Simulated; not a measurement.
# What r²SCAN and HSE06 cost for ScSi17N23

The system is a supercell of composition ScSi17N23. A run at the HSE06 level (41 atoms, 1×1×1 shifted k mesh) finished in 12 s, on one NVIDIA GB300 GPU and 8 threads of an Arm Neoverse V2. Every run below took under a minute.

Cell: 41 atoms, edges of 7.625, 7.625 and 8.731 Å, angles of 90°, 90° and 120°, 10.72 Å³ per atom. Single points with forces, populations and analysis of states, computed with an electronic-structure code. Settings: a 1×1×1 shifted k mesh; no spin polarisation; symmetry off. Each run used one NVIDIA GB300 GPU and 8 threads of an Arm Neoverse V2.

| Method | Basis | Gap (eV) | Largest force (eV/Å) | Wall time |
| --- | --- | --- | --- | --- |
| r²SCAN | PAW, 500 eV | 2.82 | 0.370 | 4.2 s |
| HSE06 | PAW, 420 eV | 3.67 | 0.445 | 12 s |

No ratio is drawn from the two times, since the runs differ in settings.

Times are wall-clock times, each measured once on a shared host, where other jobs can slow it. Other jobs may have used the GPU too. The times of the program are those of a development build of December 2026. Gaps lie between the cell's highest filled and lowest empty level on the k mesh. The 1×1×1 mesh is coarse, and a denser one would cost more. Results belong to these settings; their convergence is not shown here.
